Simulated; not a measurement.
The cost of calculations on CHSi2

CHSi2 (SMILES [Si-]#C[SiH]) has 4 atoms, and is taken here with a charge of −1 and with spin multiplicity 3, which need not be its ground state. A run at the CCSD(T)/def2-TZVPPD level (150 basis functions) finished in 28 s, on 2 threads of an Intel Xeon 6975P-C (Granite Rapids).

Neighbour distances: Si–C 1.75 Å, Si–H 1.49 Å. Single points, run with an electronic-structure code. Settings: unrestricted. Each run used 2 threads of an Intel Xeon 6975P-C (Granite Rapids).

Method     Basis                     Energy (hartree)  Wall time  Notes
r²SCAN-D4  def2-SVPD (76 functions)  −617.29965        1.3 s      no search from other starts
HF         STO-3G (24 functions)     −608.78821        0.28 s

No ratio is drawn from the two times, since the runs differ in settings. The highest filled level lies above zero in at least one run, where the extra charge is then held only by the finite basis. ⟨S²⟩ of the unrestricted determinant reaches 2.89, against 2.00 for a pure spin state.

Another geometry was used too. Neighbour distances: Si–C 1.69 to 1.73 Å, Si–H 1.51 Å. Single point, computed with an electronic-structure code. Settings: def2-TZVPPD (150 functions); unrestricted. CCSD(T) (11 frozen orbitals) took 28 s on 2 threads of an Intel Xeon 6975P-C (Granite Rapids). Result: energy −616.62904 hartree, correlation energy −0.39864 hartree.

⟨S²⟩ of the unrestricted determinant reaches 2.54, against 2.00 for a pure spin state. The T1 diagnostic reaches 0.063, so coupled cluster is less dependable here than usual.

The CCSD(T)/def2-TZVPPD run was launched with:
    dft run input.yaml --threads 2 --pin off --max-ram 4350MiB --events-out events.jsonl --progress --plain --runs-dir runs

Times are wall-clock times, each measured once on a host shared with other jobs, which makes it rough. The program was a development build of December 2026, and later builds may differ in speed. Unless noted, its times include a search for a lower state from other starts. Results belong to these settings; their convergence is not shown here.
